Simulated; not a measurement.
# The cost of calculations on Zn3S2O

The system is a crystal of composition Zn3S2O. A run at the HSE06 level (6 atoms, 6×6×6 k mesh) needed 5.0 min, on 4 threads of an Arm Neoverse V1. Every run below took under ten minutes.

Cell: 6 atoms, space group Immm, edges of 5.953 Å, angles of 147°, 132.5° and 59.1°, 14.01 Å³ per atom. Single points with forces, stress and bands on a path, computed with an electronic-structure code. Settings: no spin polarisation. Each run used 4 threads of an Arm Neoverse V1.

| Method | Basis | k mesh | Gap (eV) | Pressure (GPa) | Largest force (eV/Å) | Wall time | Notes |
| --- | --- | --- | --- | --- | --- | --- | --- |
| PBE | PAW, 420 eV | 10×10×10 | none | 3.3 | 0.104 | 9.9 s |  |
| r²SCAN | PAW, 500 eV | 10×10×10 | 0.13 | 0.0 | 0.004 | 21 s |  |
| HSE06 | PAW, 420 eV | 6×6×6 | 0.78 | 1.1 | 0.071 | 5.0 min | also fields on a grid |

No ratio to PBE is drawn for r²SCAN or HSE06, since the runs differ in settings.

Starting cell: 6 atoms, space group Immm, edges of 6.016 Å, angles of 147°, 132.5° and 59°, 14.43 Å³ per atom. Relaxation of cell and atoms, run with an electronic-structure code. Further output: fields on a grid. Settings: plane waves to 500 eV with PAW; an 8×8×8 k mesh; no spin polarisation. r²SCAN took 56 s on 4 threads of an Arm Neoverse V1. Result: relaxed volume 14.01 Å³/atom, gap 0.13 eV.

The HSE06 run was launched with `dft run input.yaml --threads 4 --pin off --max-ram 5529MiB --backend cpu --events-out ev --progress --plain --runs-dir out`.

Each time is the wall time of a single run on a shared host, where other jobs can slow it. The program was a development build of December 2026, and later builds may differ in speed. Gaps are read on the k mesh, which can miss the band edges. Results belong to these settings; their convergence is not shown here.
